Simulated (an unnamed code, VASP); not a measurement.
# How long does PBE0 take for EuF2?

The system is a crystal of composition EuF2. A run at the PBE0 level (3 atoms, 4×4×4 k mesh) took 17 s in the unnamed code, on 4 threads of an Intel Xeon Platinum 8259CL (Cascade Lake), building on an earlier run.

Cell: 3 atoms, space group Fm-3m, edges of 4.099 Å, angles of 60°, 16.23 Å³ per atom. Single points with forces and stress, computed with the unnamed code. Settings: spin-polarised.

| Method | Basis | k mesh | Gap (eV) | Pressure (GPa) | Net moment (μB) | Wall time | Hardware | Notes |
| --- | --- | --- | --- | --- | --- | --- | --- | --- |
| PBE | PAW, 420 eV | 8×8×8 | none | 3.1 | 7.00 | 3.7 s | 2 threads, Arm Neoverse V1 |  |
| PBEsol | PAW, 420 eV | 8×8×8 | none | −1.3 | 7.00 | 4.6 s | 2 threads, Arm Neoverse V1 |  |
| r²SCAN | PAW, 500 eV | 6×6×6 | 0.07 | 0.4 | 7.00 | 4.2 s | 4 threads, Arm Neoverse V2 | also populations |
| PBE0 | PAW, 420 eV | 4×4×4 | 3.19 | 2.3 | 7.00 | 17 s | 4 threads, Intel Xeon Platinum 8259CL (Cascade Lake) | started from an earlier run; also DOS, populations and fields on a grid |

No ratio to PBE is drawn for r²SCAN or PBE0, since the runs differ in hardware and settings.

The cell is the same as above. Single points with populations, run with VASP 6.6.1. Settings: spin-polarised.

| Method | Basis | k mesh | Gap (eV) | Pressure (GPa) | Net moment (μB) | Notes |
| --- | --- | --- | --- | --- | --- | --- |
| PBE+U | PAW (Eu, F), 600 eV | 4×4×4 | 1.09 | 3.7 | 7.00 | U = 4 eV on Eu |
| r²SCAN | PAW (Eu, F), 800 eV | 6×6×6 | none | 0.2 | 7.00 |  |
| r²SCAN0 | PAW (Eu, F), 800 eV | 4×4×4 | 3.04 | 0.3 | 7.00 | also fields on a grid |

Starting cell: 3 atoms, space group Fm-3m, edges of 4.102 Å, angles of 60°, 16.27 Å³ per atom. Relaxations of cell and atoms, computed with the unnamed code. Further output: populations. Settings: a 14×14×14 k mesh; spin-polarised.

| Method | Basis | Relaxed volume (Å³/atom) | Gap (eV) | Net moment (μB) | Wall time | Hardware | Notes |
| --- | --- | --- | --- | --- | --- | --- | --- |
| PBE | PAW, 420 eV | 16.91 | none | 7.00 | 2.1 min | 1 thread, Arm Neoverse V1 | also fields on a grid |
| r²SCAN | PAW, 500 eV | 16.32 | none | 7.00 | 2.0 min | 1 thread, Arm Neoverse V2 |  |

No ratio is drawn from the two times, since the runs differ in hardware and settings.

The PBE0 run was launched with `dft run input.yaml --threads 4 --pin off --max-ram 6144MiB --backend cpu --events-out ev --progress --plain --runs-dir out`.

Each time is the wall time of a single run on a shared host, where other jobs can slow it. The times of the unnamed code are those of a development build of December 2026. With spin, its times can include a search for a lower state. Gaps are read on the k mesh, which can miss the band edges. Some runs may not have reached the lowest state. The results hold for the settings shown, and need not be converged.
